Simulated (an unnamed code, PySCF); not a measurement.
# C2H10B3N3: results and run times by method

C2H10B3N3 (SMILES CCN1BNBNB1) has 18 atoms, and is taken here as neutral and with spin multiplicity 1. A TDDFT calculation at the PBE0/def2-SVPD level (240 basis functions) finished in PySCF.

Neighbour distances include: C–N 1.45 Å, C–C 1.53 Å, B–N 1.42 Å, N–H 1.01 Å. Single points, run with the unnamed code. Each one ran with 4 threads of an Arm Neoverse V1.

| Method | Basis | Energy (hartree) | Wall time | Notes |
| --- | --- | --- | --- | --- |
| r²SCAN-D4 | def2-SVP (162 functions) | −320.85403 | 2.5 s | no search from other starts |
| HF | STO-3G (50 functions) | −315.30261 | 0.24 s |  |

No cost ratio is given, since the runs differ in settings.

Neighbour distances include: C–N 1.45 Å, C–C 1.53 Å, B–N 1.42 Å, N–H 1.01 Å. TDDFT calculation with polarisability and fields on a grid, run with PySCF 2.14.0 (with in-house routines). Settings: def2-SVPD (240 functions); density fitting; PBE0 (6 singlets and 2 triplets). Result: lowest singlet excitation 6.49 eV, HOMO–LUMO gap 7.85 eV.

The r²SCAN-D4/def2-SVP run was launched with `dft run input.yaml --threads 4 --pin off --max-ram 7830MiB --events-out events.jsonl --progress --plain --runs-dir runs`.

Times are wall-clock times, each measured once on a shared host, where other jobs can slow it. The times of the unnamed code are those of a development build of December 2026. Unless noted, its times include a search for a lower state from other starts. Results belong to these settings; their convergence is not shown here.
